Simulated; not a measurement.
# What PBE and CCSDT(Q) cost for BSi

BSi has 2 atoms, and is taken here with a charge of −1 and with spin multiplicity 3, which need not be its ground state. A run at the CCSDT(Q)/aug-cc-pVDZ level (50 basis functions) needed 2.8 min, on 1 thread of an Intel Xeon at 2.5 GHz.

Neighbour distances: B–Si 1.85 Å. Single points, run with an electronic-structure code. Each one ran with 1 thread of an Intel Xeon at 2.5 GHz.

| Method | Basis | Energy (hartree) | Correlation energy (hartree) | Wall time | Notes |
| --- | --- | --- | --- | --- | --- |
| PBE | aug-cc-pVDZ (50 functions) | −314.02252 | – | 13 s | unrestricted |
| r²SCAN | aug-cc-pVDZ (50 functions) | −314.16542 | – | 23 s | unrestricted |
| HF | aug-cc-pVDZ (50 functions) | −313.48356 | – | 18 s | unrestricted |
| B3LYP | aug-cc-pVDZ (50 functions) | −314.22839 | – | 15 s | unrestricted |
| PBE0 | aug-cc-pVDZ (50 functions) | −314.04867 | – | 7.0 s | unrestricted |
| ωB97M-V | aug-cc-pVDZ (50 functions) | −314.17309 | – | 17 s | unrestricted |
| B2PLYP | aug-cc-pVDZ (50 functions) | −314.05146 | – | 9.6 s | 6 frozen orbitals; unrestricted |
| MP2 | 6-31G (22 functions) | −314.05886 | −0.09037 | 7.0 s | 6 frozen orbitals; restricted open-shell; scalar-relativistic; also forces |
| RPA@PBE | aug-cc-pVDZ (50 functions) | −313.75624 | −0.29473 | 20 s | 6 frozen orbitals; unrestricted |
| CCSD(T) | aug-cc-pVDZ (50 functions) | −313.66653 | −0.18297 | 78 s | 6 frozen orbitals; unrestricted |
| CCSDT(Q) | aug-cc-pVDZ (50 functions) | −313.67077 | −0.18721 | 2.8 min | 6 frozen orbitals; unrestricted |

No ratio to PBE/aug-cc-pVDZ is drawn for the higher levels, because of different settings or searches for a lower state. The highest filled level lies above zero in at least one run, where the extra charge is then held only by the finite basis. ⟨S²⟩ of the unrestricted determinant reaches 2.38, against 2.00 for a pure spin state. CCSDT(Q)/aug-cc-pVDZ lies 4.24 millihartree below CCSD(T)/aug-cc-pVDZ. The T1 diagnostic reaches 0.097, so coupled cluster is less dependable here than usual. A busy host probably lengthened these runs.

The CCSDT(Q)/aug-cc-pVDZ run was launched with `dft run in.yaml --threads 1 --pin off --events-out ev --progress --plain --max-ram 2393MiB`.

Times are wall-clock times, each measured once on a shared host, where other jobs can slow it. The program was a development build of December 2026, and later builds may differ in speed. Unless noted, its times include a search for a lower state from other starts. Results belong to these settings; their convergence is not shown here.
